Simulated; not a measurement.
# C2H4FNaSi at 3 levels of theory: results, times and hardware

C2H4FNaSi has 9 atoms, and is taken here as neutral and with spin multiplicity 1. A run at the CCSD(T)/def2-SVP level (95 basis functions) finished in 7.5 s, on 2 threads of an Intel Xeon at 2.7 GHz.

Neighbour distances include: Na–Si 2.69 Å, Si–F 1.76 Å, Si–C 1.91 Å, Na–F 2.17 Å. Single points, computed with an electronic-structure code. Each run used 2 threads of an Intel Xeon at 2.7 GHz.

| Method | Basis | Energy (hartree) | Correlation energy (hartree) | HOMO–LUMO gap (eV) | Dipole (D) | Wall time | Notes |
| --- | --- | --- | --- | --- | --- | --- | --- |
| PBE0 | def2-TZVPD (228 functions) | −629.93480 | – | 3.33 | 6.77 | 8.1 s | also forces |
| MP2 | def2-TZVPP (223 functions) | −629.26312 | −0.87334 | – | – | 6.6 s | 9 frozen orbitals |
| CCSD(T) | def2-SVP (95 functions) | −628.63402 | −0.61643 | – | – | 7.5 s | 9 frozen orbitals |

No ratio to PBE0/def2-TZVPD is drawn for MP2/def2-TZVPP or CCSD(T)/def2-SVP, since the runs differ in settings.

The CCSD(T)/def2-SVP run was launched with `dft run input.yaml --threads 2 --pin off --max-ram 4350MiB --events-out events.jsonl --progress --plain --runs-dir runs`.

Times are wall-clock times, each measured once on a host shared with other jobs, which makes it rough. The program was a development build of December 2026, and later builds may differ in speed. Unless noted, its times include a search for a lower state from other starts. The results hold for the settings shown, and need not be converged.
